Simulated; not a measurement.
# The cost of calculations on C5H6F2Si

C5H6F2Si (SMILES FC1=CCC([SiH3])=C1F) has 14 atoms, and is taken here as neutral and with spin multiplicity 1. A run at the r²SCAN-D4/def2-SVP level (146 basis functions) needed 2.2 s, on 4 threads of an Arm Neoverse V1. Every run below took under ten seconds.

Neighbour distances include: Si–C 1.88 Å, C–F 1.34 Å, C–C 1.34 to 1.50 Å, Si–H 1.46 to 1.47 Å. Single points, run with an electronic-structure code. Each run used 4 threads of an Arm Neoverse V1.

| Method | Basis | Energy (hartree) | Wall time | Notes |
| --- | --- | --- | --- | --- |
| r²SCAN-D4 | def2-SVP (146 functions) | −682.65747 | 2.2 s | no search from other starts |
| HF | STO-3G (50 functions) | −672.15878 | 0.22 s |  |

No cost ratio is given, since the runs differ in settings.

The r²SCAN-D4/def2-SVP run was launched with `dft run input.yaml --threads 4 --pin off --max-ram 7830MiB --events-out events.jsonl --progress --plain --runs-dir runs`.

Times are wall-clock times, each measured once on a shared host, where other jobs can slow it. The times of the program are those of a development build of December 2026. Unless noted, its times include a search for a lower state from other starts. Results belong to these settings; their convergence is not shown here.
